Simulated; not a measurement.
# Timings for RuInSe3O: PBE and r²SCAN

The system is a crystal of composition RuInSe3O. A run at the r²SCAN level (6 atoms, 10×6×6 k mesh) needed 3.6 min, on 1 thread of an Arm Neoverse N1. Every run below took under ten minutes.

Starting cell: 6 atoms, space group Amm2, edges of 3.640, 5.900 and 5.900 Å, angles of 90°, 21.12 Å³ per atom. Relaxation of cell and atoms, computed with an electronic-structure code. Further output: populations. Settings: plane waves to 420 eV with PAW; a 3×2×2 k mesh; spin-polarised. PBE took 4.9 min on 1 thread of an Arm Neoverse N1. Result: relaxed volume 21.19 Å³/atom, no gap.

Another cell: 6 atoms, space group Amm2, edges of 3.541, 5.978 and 5.978 Å, angles of 87.8°, 90° and 90°, 21.08 Å³ per atom. Single point with forces and stress, computed with an electronic-structure code. Settings: plane waves to 500 eV with PAW; a 10×6×6 k mesh; no spin polarisation. r²SCAN took 3.6 min on 1 thread of an Arm Neoverse N1. Result: no gap, pressure −2.3 GPa, largest force 0.366 eV/Å.

The r²SCAN run was launched with `dft run input.yaml --threads 1 --pin off --max-ram 2560MiB --backend cpu --events-out ev --progress --plain --runs-dir out`.

Each time is the wall time of a single run on a host shared with other jobs, which makes it rough. The times of the program are those of a development build of December 2026. The 3×2×2 mesh is coarse, and a denser one would cost more. Some runs may not have reached the lowest state. The results hold for the settings shown, and need not be converged.
